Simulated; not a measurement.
# Timings for SnSiNH7: BLYP and PBE0

SnSiNH7 (SMILES N[SiH2][SnH3]) has 10 atoms, and is taken here as neutral and with spin multiplicity 3, which need not be its ground state. A run at the PBE0/def2-TZVPD level (199 basis functions) needed 13 s, on 2 threads of an Intel Xeon Platinum 8375C (Ice Lake). Every run below took under a minute.

Neighbour distances include: Sn–Si 2.60 Å, Si–N 1.74 Å, Sn–H 1.73 Å, Si–H 1.49 Å. Single point, run with an electronic-structure code. Settings: def2-TZVPD (199 functions); unrestricted; core potential. PBE0 took 13 s on 2 threads of an Intel Xeon Platinum 8375C (Ice Lake). Result: energy −562.43357 hartree.

Another geometry was used too. Neighbour distances include: Sn–Si 2.56 Å, Si–N 1.72 Å, Sn–H 1.71 Å, Si–H 1.49 to 1.50 Å. Single point with forces, run with an electronic-structure code. Settings: def2-mTZVP (98 functions); unrestricted; core potential. BLYP took 9.0 s on 2 threads of an Arm Neoverse V1. Result: energy −562.49020 hartree, dipole 1.14 D.

The PBE0/def2-TZVPD run was launched with `dft run input.yaml --threads 2 --pin off --max-ram 4350MiB --events-out events.jsonl --progress --plain --runs-dir runs`.

Times are wall-clock times, each measured once on a shared host, where other jobs can slow it. The times of the program are those of a development build of December 2026. Unless noted, its times include a search for a lower state from other starts. Results belong to these settings; their convergence is not shown here.
